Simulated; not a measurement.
# BiSe2: results and run times by method

The system is a crystal of composition BiSe2. A relaxation of cell and atoms at the r²SCAN level (12 atoms, 8×8×4 k mesh) needed 19 min, on 2 threads of an Arm Neoverse V2.

Starting cell: 12 atoms, space group C2/m, edges of 8.655, 8.655 and 12.384 Å, angles of 125.8°, 125.8° and 28°, 29.00 Å³ per atom. Relaxations of cell and atoms, run with an electronic-structure code. Settings: an 8×8×4 k mesh; no spin polarisation.

| Method | Basis | Relaxed volume (Å³/atom) | Gap (eV) | Wall time | Hardware | Notes |
| --- | --- | --- | --- | --- | --- | --- |
| PBE | PAW, 420 eV | 29.92 | 0.75 | 4.6 min | 4 threads, Intel Xeon Platinum 8488C (Sapphire Rapids) |  |
| PBEsol | PAW, 420 eV | 26.74 | 0.62 | 15 min | 2 threads, Intel Xeon Platinum 8259CL (Cascade Lake) |  |
| r²SCAN | PAW, 500 eV | 29.16 | 1.08 | 19 min | 2 threads, Arm Neoverse V2 | also fields on a grid |

No ratio to PBE is drawn for r²SCAN, since the runs differ in hardware and settings.

The r²SCAN run was launched with `dft run input.yaml --threads 2 --pin off --max-ram 5120MiB --backend cpu --events-out ev --progress --plain --runs-dir out`.

Times are wall-clock times, each measured once on a shared host, where other jobs can slow it. The times of the program are those of a development build of December 2026. Gaps are read on the k mesh, which can miss the band edges. Results belong to these settings; their convergence is not shown here.
